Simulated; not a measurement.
# CH3OSe at 6 levels of theory: results, times and hardware

CH3OSe (SMILES CO[Se-]) has 6 atoms, and is taken here with a charge of −1 and with spin multiplicity 1. A run at the CCSD(T)/def2-TZVPPD level (185 basis functions) took 84 s, on 2 threads of an Arm Neoverse V2. Every run below took under five minutes.

Neighbour distances: Se–O 1.88 Å, C–O 1.38 Å, C–H 1.10 Å. Single points, run with an electronic-structure code. Settings: def2-TZVPPD (185 functions). Each run used 2 threads of an Arm Neoverse V2.

| Method | Energy (hartree) | Correlation energy (hartree) | HOMO–LUMO gap (eV) | Wall time | Notes |
| --- | --- | --- | --- | --- | --- |
| PBE-D4 | −2516.26241 | – | – | 2.0 s |  |
| r²SCAN-D4 | −2516.67480 | – | – | 4.4 s |  |
| B3LYP-D4 | −2516.79970 | – | – | 3.4 s |  |
| PBE0-D4 | −2516.33750 | – | 3.67 | 3.0 s |  |
| ωB97M-V | −2516.57039 | – | – | 12 s |  |
| CCSD(T) | −2515.10206 | −0.74437 | – | 84 s | 11 frozen orbitals |

With matching settings and hardware, r²SCAN-D4 took about 2.1 times as long as PBE-D4, ωB97M-V about 5.6 times and CCSD(T) about 41 times.

The CCSD(T) run was launched with `dft run in.yaml --threads 2 --pin off --events-out ev --progress --plain --max-ram 4352MiB`.

Each time is the wall time of a single run on a host shared with other jobs, which makes it rough. The times of the program are those of a development build of December 2026. Unless noted, its times include a search for a lower state from other starts. Results belong to these settings; their convergence is not shown here.
